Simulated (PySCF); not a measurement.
SiH2: results and run times by method

The system is SiH2 in a periodic box. A run at the G₀W₀@PBE0 level (3 atoms, 1×1×1 k mesh) finished in 6.2 s in PySCF, on 2 threads of an Intel Xeon at 2.7 GHz, building on an earlier run.

Cell: 3 atoms, edges of 11.000, 11.000 and 10.000 Å, angles of 90°. Single points, run with PySCF 2.14.0. Settings: Gaussian basis cc-pvdz (all-electron); a 1×1×1 k mesh; no spin polarisation; integrals read from an earlier run. Hardware for each run: 2 threads of an Intel Xeon at 2.7 GHz.

Method     Gap (eV)  Correlation energy (eV/atom)  Wall time  Notes
RPA@PBE    –         −1.785                        7.2 s      5 frozen bands; time includes a second solve with a finite-size correction
G₀W₀@PBE0  8.38      –                             6.2 s      5 frozen bands

No cost ratio is given, because of a start from an earlier run. The 8.38 eV of G₀W₀@PBE0 is a quasiparticle gap; its starting point has 3.77 eV.

The G₀W₀@PBE0 run was launched with:
    OMP_NUM_THREADS=2 python -u run.py > log

Times are wall-clock times, each measured once on a shared host, where other jobs can slow it. Gaps lie between the cell's highest filled and lowest empty level on the k mesh. The results hold for the settings shown, and need not be converged.
